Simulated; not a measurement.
# Timings for AlBSiH3F: PBE, CCSD(T) and more

AlBSiH3F has 7 atoms, and is taken here as neutral and with spin multiplicity 1. A run at the CCSD(T)/def2-TZVPP level (188 basis functions) took 15 s, on 2 threads of an Intel Xeon 6975P-C (Granite Rapids). Every run below took under a minute.

Neighbour distances include: Si–F 1.60 Å, B–Si 1.83 Å, Al–B 2.16 Å, Si–H 1.48 Å. Single points, run with an electronic-structure code. Settings: def2-TZVPP (188 functions). Hardware for each run: 2 threads of an Intel Xeon 6975P-C (Granite Rapids).

| Method | Energy (hartree) | Correlation energy (hartree) | HOMO–LUMO gap (eV) | Wall time | Notes |
| --- | --- | --- | --- | --- | --- |
| PBE-D4 | −658.07315 | – | – | 1.1 s |  |
| r²SCAN-D4 | −658.37277 | – | – | 2.1 s |  |
| B3LYP-D4 | −658.54858 | – | – | 1.6 s |  |
| PBE0-D4 | −658.12383 | – | 3.66 | 1.6 s |  |
| ωB97M-V | −658.40958 | – | – | 4.7 s |  |
| CCSD(T) | −657.38030 | −0.60604 | – | 15 s | 12 frozen orbitals |

At the same numerical settings on the same kind of machine, r²SCAN-D4 took about 1.8 times as long as PBE-D4, ωB97M-V about 4.1 times and CCSD(T) about 13 times.

The CCSD(T) run was launched with `dft run in.yaml --threads 2 --pin off --events-out ev --progress --plain --max-ram 4352MiB`.

Each time is the wall time of a single run on a shared host, where other jobs can slow it. The program was a development build of December 2026, and later builds may differ in speed. Unless noted, its times include a search for a lower state from other starts. Results belong to these settings; their convergence is not shown here.
